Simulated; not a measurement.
# The cost of calculations on CH5FN2S2

CH5FN2S2 (SMILES NC(N)(F)SS) has 11 atoms, and is taken here as neutral and with spin multiplicity 1. A run at the CCSD(T)/def2-TZVPP level (278 basis functions) finished in 91 s, on 4 threads of an Intel Xeon 6975P-C (Granite Rapids). Every run below took under five minutes.

Neighbour distances include: S–S 2.03 Å, C–S 1.87 Å, C–F 1.39 Å, C–N 1.40 to 1.41 Å. Single points, computed with an electronic-structure code. Hardware for each run: 4 threads of an Intel Xeon 6975P-C (Granite Rapids).

| Method | Basis | Energy (hartree) | Correlation energy (hartree) | HOMO–LUMO gap (eV) | Dipole (D) | Wall time | Notes |
| --- | --- | --- | --- | --- | --- | --- | --- |
| BLYP-D4 | def2-TZVPP (278 functions) | −1046.95249 | – | 4.08 | – | 1.8 s |  |
| revPBE-D4 | def2-TZVPP (278 functions) | −1046.80516 | – | 4.12 | – | 1.8 s |  |
| B97M-V | def2-TZVPP (278 functions) | −1046.73837 | – | 4.76 | – | 5.5 s |  |
| r²SCAN-D4 | def2-TZVPP (278 functions) | −1046.82366 | – | 4.57 | 1.00 | 3.5 s | also forces |
| HSE06-D4 | def2-TZVPP (278 functions) | −1046.43684 | – | 5.56 | – | 3.5 s |  |
| LC-ωPBE | def2-TZVPP (278 functions) | −1046.62248 | – | 11.40 | – | 2.1 s |  |
| PBE0-D4 | def2-TZVPP (278 functions) | −1046.46368 | – | 6.34 | – | 2.6 s |  |
| B2PLYP | def2-TZVPP (278 functions) | −1046.56610 | – | – | – | 4.9 s | 14 frozen orbitals |
| MP2 | def2-QZVPP (518 functions) | −1045.64023 | −1.29278 | – | – | 20 s | 14 frozen orbitals |
| RPA@PBE | def2-TZVPP (278 functions) | −1046.13128 | −1.89479 | – | – | 5.5 s | 14 frozen orbitals |
| CCSD(T) | def2-TZVPP (278 functions) | −1045.60401 | −1.29033 | – | – | 91 s | 14 frozen orbitals |

On like hardware and at like settings, B2PLYP/def2-TZVPP took about 2.7 times as long as BLYP-D4/def2-TZVPP, RPA@PBE/def2-TZVPP about 3.1 times and CCSD(T)/def2-TZVPP about 50 times. No ratio to BLYP-D4/def2-TZVPP is drawn for r²SCAN-D4/def2-TZVPP or MP2/def2-QZVPP, since the runs differ in settings.

The CCSD(T)/def2-TZVPP run was launched with `dft run in.yaml --threads 4 --pin off --events-out ev --progress --plain --max-ram 10444MiB`.

Each time is the wall time of a single run on a shared host, where other jobs can slow it. The times of the program are those of a development build of December 2026. Unless noted, its times include a search for a lower state from other starts. The results hold for the settings shown, and need not be converged.
